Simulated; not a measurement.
EuH12O6 at 5 levels of theory: results, times and hardware

EuH12O6 has 19 atoms, and is taken here with a charge of +3 and with spin multiplicity 7, which need not be its ground state. A run at the RPA@PBE/def2-SVP level (222 basis functions) finished in 26 s, on 4 threads of an Arm Neoverse V2, building on an earlier run.

Neighbour distances: Eu–O 2.38 to 2.39 Å, O–H 0.98 Å. Single points, computed with an electronic-structure code. Settings: unrestricted; no search from other starts; core potential; started from an earlier run. Hardware for each run: 4 threads of an Arm Neoverse V2.

Method     Basis                      Energy (hartree)  Correlation energy (hartree)  Wall time  Notes
PBE-D4     def2-SVP (222 functions)   −1167.27828       –                             13 s
r²SCAN-D4  def2-TZVP (351 functions)  −1168.06472       –                             85 s
PBE0-D4    def2-SVP (222 functions)   −1167.21716       –                             36 s
MP2        def2-SVP (222 functions)   −1165.44679       −2.00169                      45 s       10 frozen orbitals
RPA@PBE    def2-SVP (222 functions)   −1166.22491       −2.96958                      26 s       10 frozen orbitals

No ratio to PBE-D4/def2-SVP is drawn for the higher levels, because of different settings or a start from an earlier run. ⟨S²⟩ of the unrestricted determinant reaches 12.17, against 12.00 for a pure spin state.

The RPA@PBE/def2-SVP run was launched with:
    dft run in.yaml --threads 4 --pin off --events-out ev --progress --plain --max-ram 6963MiB

Each time is the wall time of a single run on a host shared with other jobs, which makes it rough. The program was a development build of December 2026, and later builds may differ in speed. The results hold for the settings shown, and need not be converged.
